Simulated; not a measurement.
# Timings for Li2PdH2: PBE and r²SCAN

The system is a crystal of composition Li2PdH2. A run at the r²SCAN level (5 atoms, 16×16×16 k mesh) took 5.1 min, on 1 thread of an Intel Xeon at 2.5 GHz (Skylake/Cascade Lake). Every run below took under ten minutes.

Cell: 5 atoms, space group I4/mmm, edges of 5.599 Å, angles of 147.7°, 147.7° and 46.3°, 9.99 Å³ per atom. Single points with forces, stress, bands on a path, DOS, Bader charges, populations and fields on a grid, run with an electronic-structure code. Settings: a 16×16×16 k mesh; no spin polarisation. Each one ran with 1 thread of an Intel Xeon at 2.5 GHz (Skylake/Cascade Lake).

| Method | Basis | Gap (eV) | Pressure (GPa) | Largest force (eV/Å) | Wall time |
| --- | --- | --- | --- | --- | --- |
| PBE | PAW, 420 eV | none | 0.0 | 0.002 | 3.1 min |
| r²SCAN | PAW, 500 eV | none | −1.3 | 0.115 | 5.1 min |

No ratio is drawn from the two times, since the runs differ in settings.

The r²SCAN run was launched with `dft run input.yaml --threads 1 --pin off --max-ram 2560MiB --backend cpu --events-out ev --progress --plain --runs-dir out`.

Times are wall-clock times, each measured once on a shared host, where other jobs can slow it. The times of the program are those of a development build of December 2026. The results hold for the settings shown, and need not be converged.
